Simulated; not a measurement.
# How long does PBE0 take for C21H15CoO6?

C21H15CoO6 has 43 atoms, and is taken here with a charge of −1 and with spin multiplicity 2. A run at the PBE0-D4/def2-TZVP level (972 basis functions) took 51 s, on one NVIDIA H100 GPU and 4 threads of an AMD EPYC 7R13 (Zen 3). Every run below took under five minutes.

Neighbour distances: Co–O 1.88 Å, C–O 1.29 Å, C–C 1.39 to 1.47 Å, C–H 1.09 to 1.10 Å. Single points, run with an electronic-structure code. Settings: def2-TZVP (972 functions); unrestricted; no search from other starts; density fitting. Each one ran with one NVIDIA H100 GPU and 4 threads of an AMD EPYC 7R13 (Zen 3).
- PBE-D4 (started from an earlier run): 26 s; energy −2642.35997 hartree
- r²SCAN-D4 (started from an earlier run): 61 s; energy −2643.34890 hartree
- PBE0-D4: 51 s; energy −2642.32694 hartree

No ratio to PBE-D4 is drawn for r²SCAN-D4 or PBE0-D4, because of different settings or a start from an earlier run. The highest filled level lies above zero in at least one run, where the extra charge is then held only by the finite basis.

The PBE0-D4 run was launched with `dft run in.yaml --threads 4 --pin off --events-out ev --progress --plain --max-ram 46080MiB --backend cuda --devices 0, --max-vram 37GiB`.

Each time is the wall time of a single run on a host shared with other jobs, which makes it rough. Other jobs may have used the GPU too. The program was a development build of December 2026, and later builds may differ in speed. Results belong to these settings; their convergence is not shown here.
